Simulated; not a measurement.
The cost of calculations on Cd16Si16P31Cl

The system is a supercell of composition Cd16Si16P31Cl with a charge of +2 per cell. A run at the HSE06 level (64 atoms, 1×1×1 shifted k mesh) needed 19 s, on one NVIDIA GB200 GPU and 8 threads of an Arm Neoverse V2. Every run below took under a minute.

Cell: 64 atoms, edges of 11.289, 11.289 and 10.501 Å, angles of 90°, 20.91 Å³ per atom. Single point with forces, populations and analysis of states, computed with an electronic-structure code. Settings: plane waves to 420 eV with PAW; a 1×1×1 shifted k mesh; no spin polarisation; symmetry off. HSE06 took 19 s on one NVIDIA GB200 GPU and 8 threads of an Arm Neoverse V2. Result: gap 2.07 eV, largest force 0.321 eV/Å.

Starting cell: 64 atoms, edges of 11.289, 11.289 and 10.501 Å, angles of 90°, 20.91 Å³ per atom. Its atoms' positions may differ from those above. Relaxation of the atoms, computed with an electronic-structure code. Further output: populations. Settings: plane waves to 420 eV with PAW; a 1×1×1 shifted k mesh; no spin polarisation; symmetry off. PBEsol took 8.2 s on one NVIDIA GB200 GPU and 8 threads of an Arm Neoverse V2. Result: gap 1.38 eV.

The HSE06 run was launched with:
    dft run in.yaml --threads 8 --pin off --max-ram 118750MiB --runs-dir r --events-out ev --progress --plain --backend cuda --devices 0, --max-vram 170GiB

Times are wall-clock times, each measured once on a host shared with other jobs, which makes it rough. Other jobs may have used the GPU too. The program was a development build of December 2026, and later builds may differ in speed. Gaps lie between the cell's highest filled and lowest empty level on the k mesh. The results hold for the settings shown, and need not be converged.
